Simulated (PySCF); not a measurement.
# C6H7N: results and run times by method

C6H7N (SMILES [H]N=CC#CC1CC1) has 14 atoms, and is taken here as neutral and with spin multiplicity 1. A TDDFT calculation at the B3LYP/def2-SVPD level (196 basis functions) finished in 29 s in PySCF, on 1 thread of an Arm Neoverse V1.

Neighbour distances: C–N 1.29 Å, C–C 1.22 to 1.54 Å, N–H 1.02 Å, C–H 1.06 to 1.13 Å. TDDFT calculation with polarisability and fields on a grid, computed with PySCF 2.14.0 (with in-house routines). Settings: def2-SVPD (196 functions); density fitting. B3LYP (5 singlets and 2 triplets) took 29 s on 1 thread of an Arm Neoverse V1. Result: lowest singlet excitation 4.61 eV, HOMO–LUMO gap 5.36 eV.

The geometry is the same as above. NMR calculation with field gradients and fields on a grid, run with PySCF 2.14.0 (with in-house routines). Settings: pcSseg-1 (154 functions); density fitting. PBE0 took 21 s on 1 thread of an Arm Neoverse V1. Result: mean C shielding 121.6 ppm, mean H shielding 27.99 ppm, HOMO–LUMO gap 5.86 eV.

Times are wall-clock times, each measured once on a host shared with other jobs, which makes it rough. The results hold for the settings shown, and need not be converged.
